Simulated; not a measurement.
# What PBEsol and r²SCAN cost for CuSbS3

The system is a crystal of composition CuSbS3. A relaxation of cell and atoms at the r²SCAN+rVV10 level (5 atoms, 8×8×8 k mesh) took 7.6 min, on 2 threads of an Arm Neoverse V1. Every run below took under ten minutes.

Starting cell: 5 atoms, space group R3m, edges of 8.452 Å, angles of 25°, 18.96 Å³ per atom. Relaxation of cell and atoms, computed with an electronic-structure code. Further output: fields on a grid. Settings: plane waves to 500 eV with PAW; an 8×8×8 k mesh; no spin polarisation. r²SCAN+rVV10 took 7.6 min on 2 threads of an Arm Neoverse V1. Result: relaxed volume 21.09 Å³/atom, no gap.

Starting cell: 5 atoms, space group R3m, edges of 10.198 Å, angles of 23°, 28.45 Å³ per atom. Relaxation of cell and atoms, computed with an electronic-structure code. Further output: fields on a grid. Settings: plane waves to 420 eV with PAW; a 6×6×6 k mesh; no spin polarisation. PBEsol took 1.7 min on 2 threads of an Arm Neoverse V1. Result: relaxed volume 18.96 Å³/atom, no gap.

The r²SCAN+rVV10 run was launched with `dft run input.yaml --threads 2 --pin off --max-ram 2211MiB --backend cpu --events-out ev --progress --plain --runs-dir out`.

Each time is the wall time of a single run on a host shared with other jobs, which makes it rough. The program was a development build of December 2026, and later builds may differ in speed. Results belong to these settings; their convergence is not shown here.
